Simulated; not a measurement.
# Timings for CH3OSbSi: HF and r²SCAN

CH3OSbSi (SMILES [CH3][Sb]=[Si]=O) has 7 atoms, and is taken here as neutral and with spin multiplicity 1. A run at the r²SCAN-D4/def2-SVP level (87 basis functions) took 2.8 s, on 1 thread of an Arm Neoverse V1. Every run below took under ten seconds.

Neighbour distances: Si–Sb 2.44 Å, C–Sb 2.19 Å, Si–O 1.51 Å, C–H 1.08 Å. Single points, run with an electronic-structure code. Hardware for each run: 1 thread of an Arm Neoverse V1.
- r²SCAN-D4 (def2-SVP, 87 functions; no search from other starts; core potential): 2.8 s; energy −644.67970 hartree
- HF (STO-3G, 49 functions): 0.72 s; energy −6649.87772 hartree

No ratio is drawn from the two times, since the runs differ in settings.

The r²SCAN-D4/def2-SVP run was launched with `dft run input.yaml --threads 1 --pin off --max-ram 2610MiB --events-out events.jsonl --progress --plain --runs-dir runs`.

Each time is the wall time of a single run on a shared host, where other jobs can slow it. The times of the program are those of a development build of December 2026. Unless noted, its times include a search for a lower state from other starts. Results belong to these settings; their convergence is not shown here.
